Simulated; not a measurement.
# How long does G₀W₀@PBE take for BeGeN2?

The system is a crystal of composition BeGeN2. A run at the G₀W₀@PBE level (4 atoms, 6×6×4 k mesh) finished in 3.8 min, on 2 threads of an Intel Xeon 6975P-C (Granite Rapids). Every run below took under five minutes.

Cell: 4 atoms, space group P3m1, edges of 2.987, 2.987 and 4.837 Å, angles of 90°, 90° and 120°, 9.34 Å³ per atom. Single points, computed with an electronic-structure code. Settings: no spin polarisation.
- PBE (plane waves to 420 eV with PAW; 12×12×6 mesh; also forces, stress, bands on a path and fields on a grid): 8.5 s on 2 threads of an Arm Neoverse N1; gap 1.86 eV, pressure 5.5 GPa, largest force 0.428 eV/Å
- r²SCAN (plane waves to 500 eV with PAW; 12×12×6 mesh; also forces, stress, bands on a path and fields on a grid): 17 s on 2 threads of an Arm Neoverse N1; gap 2.32 eV, pressure 0.0 GPa, largest force 0.004 eV/Å
- HSE06 (plane waves to 420 eV with PAW; 6×6×4 mesh; also forces, stress, bands on a path and fields on a grid): 85 s on 2 threads of an Arm Neoverse N1; gap 3.24 eV, pressure −1.5 GPa, largest force 0.160 eV/Å
- G₀W₀@HSE06 (plane waves to 420 eV with PAW; 6×6×4 mesh; 140 empty bands; screening to 140 eV; contour deformation): 84 s on 2 threads of an Intel Xeon 6975P-C (Granite Rapids); gap 3.94 eV
- G₀W₀@LDA (plane waves to 420 eV with PAW; 6×6×4 mesh; 140 empty bands; screening to 140 eV; contour deformation): 54 s on 2 threads of an Intel Xeon 6975P-C (Granite Rapids); gap 3.38 eV
- G₀W₀@PBE (plane waves to 420 eV with PAW; 6×6×4 mesh; 258 empty bands; screening to 210 eV; contour deformation): 3.8 min on 2 threads of an Intel Xeon 6975P-C (Granite Rapids); gap 3.38 eV

No ratio to PBE is drawn for the higher levels, since the runs differ in hardware or settings. The 3.94 eV of G₀W₀@HSE06 is a quasiparticle gap; its starting point has 3.24 eV.

The G₀W₀@PBE run was launched with `dft run input.yaml --threads 2 --pin off --max-ram 3686MiB --backend cpu --events-out ev --progress --plain --runs-dir out`.

Each time is the wall time of a single run on a shared host, where other jobs can slow it. The program was a development build of December 2026, and later builds may differ in speed. Gaps are read on the k mesh, which can miss the band edges. The results hold for the settings shown, and need not be converged.
